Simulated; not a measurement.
# CH5SeSi: results and run times by method

CH5SeSi (SMILES C[SiH]=[SeH+]) has 8 atoms, and is taken here with a charge of +1 and with spin multiplicity 3, which need not be its ground state. A run at the PBE0/def2-TZVPD level (182 basis functions) took 9.0 s, on 2 threads of an Arm Neoverse V1. Every run below took under ten seconds.

Neighbour distances include: Si–Se 2.18 Å, Si–C 1.83 Å, Se–H 1.48 Å, Si–H 1.48 Å. Single point, run with an electronic-structure code. Settings: def2-TZVPD (182 functions); unrestricted. PBE0 took 9.0 s on 2 threads of an Arm Neoverse V1. Result: energy −2731.33870 hartree.

Another geometry was used too. Neighbour distances include: Si–Se 2.21 Å, Si–C 1.88 Å, Se–H 1.45 Å, Si–H 1.45 Å. Single point, run with an electronic-structure code. Settings: def2-SVP (89 functions); unrestricted; no search from other starts. r²SCAN-D4 took 2.8 s on 2 threads of an Arm Neoverse V1. Result: energy −2731.29978 hartree.

The PBE0/def2-TZVPD run was launched with `dft run input.yaml --threads 2 --pin off --max-ram 4350MiB --events-out events.jsonl --progress --plain --runs-dir runs`.

Times are wall-clock times, each measured once on a host shared with other jobs, which makes it rough. The program was a development build of December 2026, and later builds may differ in speed. Unless noted, its times include a search for a lower state from other starts. The results hold for the settings shown, and need not be converged.
